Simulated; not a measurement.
# Timings for SnSiH5OF: r²SCAN and PBE0

SnSiH5OF (SMILES F[SiH2][O][SnH3]) has 9 atoms, and is taken here as neutral and with spin multiplicity 3, which need not be its ground state. A run at the PBE0/def2-TZVPD level (224 basis functions) took 25 s, on 1 thread of an Intel Xeon 6975P-C (Granite Rapids). Every run below took under a minute.

Neighbour distances include: Sn–O 2.01 Å, Si–F 1.64 Å, Si–O 1.63 Å, Sn–H 1.71 Å. Single point, run with an electronic-structure code. Settings: def2-TZVPD (224 functions); unrestricted; core potential. PBE0 took 25 s on 1 thread of an Intel Xeon 6975P-C (Granite Rapids). Result: energy −681.54344 hartree.

Another geometry was used too. Neighbour distances include: Sn–O 1.95 Å, Si–F 1.61 Å, Si–O 1.60 Å, Sn–H 1.66 Å. Single point, computed with an electronic-structure code. Settings: def2-SVP (97 functions); unrestricted; no search from other starts; core potential. r²SCAN-D4 took 3.6 s on 1 thread of an Intel Xeon 6975P-C (Granite Rapids). Result: energy −681.45746 hartree.

The PBE0/def2-TZVPD run was launched with `dft run input.yaml --threads 1 --pin off --max-ram 2610MiB --events-out events.jsonl --progress --plain --runs-dir runs`.

Each time is the wall time of a single run on a host shared with other jobs, which makes it rough. The times of the program are those of a development build of December 2026. Unless noted, its times include a search for a lower state from other starts. Results belong to these settings; their convergence is not shown here.
